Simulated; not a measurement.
# C4H6O2: results and run times by method

C4H6O2 (SMILES C=COC(C)=O) has 12 atoms, and is taken here as neutral and with spin multiplicity 3, which need not be its ground state. A run at the CCSD(T)/def2-SVP level (114 basis functions) finished in 7.3 min, on 1 thread of an Arm Neoverse V1. Every run below took under ten minutes.

Neighbour distances: C–O 1.20 to 1.37 Å, C–C 1.32 to 1.49 Å, C–H 1.08 to 1.09 Å. Single points, computed with an electronic-structure code. Settings: def2-SVP (114 functions); unrestricted. Hardware for each run: 1 thread of an Arm Neoverse V1.

| Method | Energy (hartree) | Correlation energy (hartree) | Wall time | Notes |
| --- | --- | --- | --- | --- |
| PBE | −305.72713 | – | 24 s |  |
| revPBE | −306.00100 | – | 24 s |  |
| r²SCAN | −305.92324 | – | 46 s |  |
| HF | −304.32075 | – | 16 s |  |
| B3LYP | −306.08718 | – | 24 s |  |
| PBE0 | −305.74272 | – | 24 s |  |
| MP2 | −305.17125 | −0.85050 | 16 s | 6 frozen orbitals |
| CCSD(T) | −305.25152 | −0.93076 | 7.3 min | 6 frozen orbitals |

No ratio to PBE is drawn for the higher levels, because of different settings or searches for a lower state. MP2 gives 91 % of the correlation energy of CCSD(T).

The CCSD(T) run was launched with `dft run input.yaml --threads 1 --pin off --max-ram 3480MiB --events-out events.jsonl --progress --plain --runs-dir runs`.

Times are wall-clock times, each measured once on a shared host, where other jobs can slow it. The times of the program are those of a development build of December 2026. Unless noted, its times include a search for a lower state from other starts. Results belong to these settings; their convergence is not shown here.
